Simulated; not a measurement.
YHO: results and run times by method

YHO has 3 atoms, and is taken here as neutral and with spin multiplicity 3, which need not be its ground state. A run at the CCSDT(Q)/def2-TZVPP level (101 basis functions) took 87 s, on one NVIDIA H100 GPU and 2 threads of an AMD EPYC 7R13 (Zen 3).

Neighbour distances: Y–O 1.98 Å, O–H 0.95 Å. Single points, run with an electronic-structure code. Settings: def2-TZVPP (101 functions); unrestricted; core potential.

Method    Energy (hartree)  Correlation energy (hartree)  Dipole (D)  Wall time  Hardware                                            Notes
PBE       −114.09130        –                             –           21 s       1 × NVIDIA H100 + 2 threads, AMD EPYC 7R13 (Zen 3)
r²SCAN    −114.14767        –                             1.02        17 s       1 × NVIDIA H100 + 2 threads, AMD EPYC 7R13 (Zen 3)  also forces
HF        −113.37719        –                             –           5.5 s      1 thread, AMD EPYC 7R13 (Zen 3)
B3LYP     −114.18176        –                             –           14 s       1 × NVIDIA H100 + 2 threads, AMD EPYC 7R13 (Zen 3)
ωB97M-V   −114.06077        –                             0.64        15 s       1 × NVIDIA H100 + 2 threads, AMD EPYC 7R13 (Zen 3)  also forces
ωB97X-V   −114.10281        –                             –           12 s       1 × NVIDIA H100 + 2 threads, AMD EPYC 7R13 (Zen 3)
B2PLYP    −113.97541        –                             –           9.5 s      1 × NVIDIA H100 + 2 threads, AMD EPYC 7R13 (Zen 3)  5 frozen orbitals
RPA@PBE   −113.81724        −0.46681                      –           7.5 s      1 × NVIDIA H100 + 2 threads, AMD EPYC 7R13 (Zen 3)  5 frozen orbitals
CCSD(T)   −113.67018        −0.29298                      –           35 s       1 × NVIDIA H100 + 2 threads, AMD EPYC 7R13 (Zen 3)  5 frozen orbitals; also forces
CCSDT(Q)  −113.67088        −0.29369                      –           87 s       1 × NVIDIA H100 + 2 threads, AMD EPYC 7R13 (Zen 3)  5 frozen orbitals

No ratio to PBE is drawn for the higher levels, because of different settings or searches for a lower state. CCSDT(Q) lies 0.70 millihartree below CCSD(T).

The CCSDT(Q) run was launched with:
    dft run in.yaml --threads 2 --pin off --events-out ev --progress --plain --max-ram 24576MiB --backend cuda --devices 0, --max-vram 18GiB

Each time is the wall time of a single run on a host shared with other jobs, which makes it rough. Other jobs may have used the GPU too. The times of the program are those of a development build of December 2026. Unless noted, its times include a search for a lower state from other starts. Results belong to these settings; their convergence is not shown here.
